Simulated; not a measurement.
# C7H18P2 at 2 levels of theory: results, times and hardware

C7H18P2 (SMILES CP(C)(C)=C=P(C)(C)C) has 27 atoms, and is taken here as neutral and with spin multiplicity 1. A geometry optimisation at the PBE0-D4/def2-TZVP level (399 basis functions) finished in 81 s, on 8 threads of an Intel Xeon 6975P-C (Granite Rapids). Every run below took under five minutes.

Neighbour distances at the start: C–P 1.66 to 1.86 Å, C–H 1.11 Å. Geometry optimisation, computed with an electronic-structure code. Settings: def2-TZVP (399 functions). PBE0-D4 took 81 s on 8 threads of an Intel Xeon 6975P-C (Granite Rapids). Result: energy −959.79649 hartree, dipole 2.14 D.

Neighbour distances at the start: C–P 1.69 to 1.86 Å, C–H 1.09 Å. Geometry optimisation, run with an electronic-structure code. Settings: def2-SVP (224 functions). PBE-D4 took 16 s on 8 threads of an Intel Xeon 6975P-C (Granite Rapids). Result: energy −959.11794 hartree, dipole 2.17 D.

The PBE0-D4/def2-TZVP run was launched with `dft run input.yaml --threads 8 --pin off --max-ram 22528MiB --backend cpu --events-out ev --progress --plain --runs-dir out`.

Times are wall-clock times, each measured once on a shared host, where other jobs can slow it. The program was a development build of December 2026, and later builds may differ in speed. Unless noted, its times include a search for a lower state from other starts. The results hold for the settings shown, and need not be converged.
